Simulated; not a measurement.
# The cost of calculations on CHGeLiO

CHGeLiO (SMILES [Li][O][CH]=[Ge]) has 5 atoms, and is taken here as neutral and with spin multiplicity 1. A run at the CCSD(T)/def2-TZVPP level (143 basis functions) finished in 1.9 min, on 1 thread of an AMD EPYC (Zen 3). Every run below took under five minutes.

Neighbour distances: Ge–C 1.83 Å, C–O 1.36 Å, Li–O 1.54 Å, C–H 1.11 Å. Single points, computed with an electronic-structure code. Each run used 1 thread of an AMD EPYC (Zen 3).

| Method | Basis | Energy (hartree) | Wall time | Notes |
| --- | --- | --- | --- | --- |
| r²SCAN-D4 | def2-SVP (74 functions) | −2197.98969 | 5.7 s | no search from other starts |
| HF | STO-3G (34 functions) | −2170.83706 | 2.2 s |  |

No cost ratio is given, since the runs differ in settings.

Another geometry was used too. Neighbour distances: Ge–C 1.82 Å, C–O 1.29 Å, Li–O 1.61 Å, C–H 1.18 Å. Single point, run with an electronic-structure code. Settings: def2-TZVPP (143 functions). CCSD(T) (11 frozen orbitals) took 1.9 min on 1 thread of an AMD EPYC (Zen 3). Result: energy −2196.83344 hartree, correlation energy −0.71047 hartree.

The CCSD(T)/def2-TZVPP run was launched with `dft run input.yaml --threads 1 --pin off --max-ram 2610MiB --events-out events.jsonl --progress --plain --runs-dir runs`.

Times are wall-clock times, each measured once on a shared host, where other jobs can slow it. The program was a development build of December 2026, and later builds may differ in speed. Unless noted, its times include a search for a lower state from other starts. The results hold for the settings shown, and need not be converged.
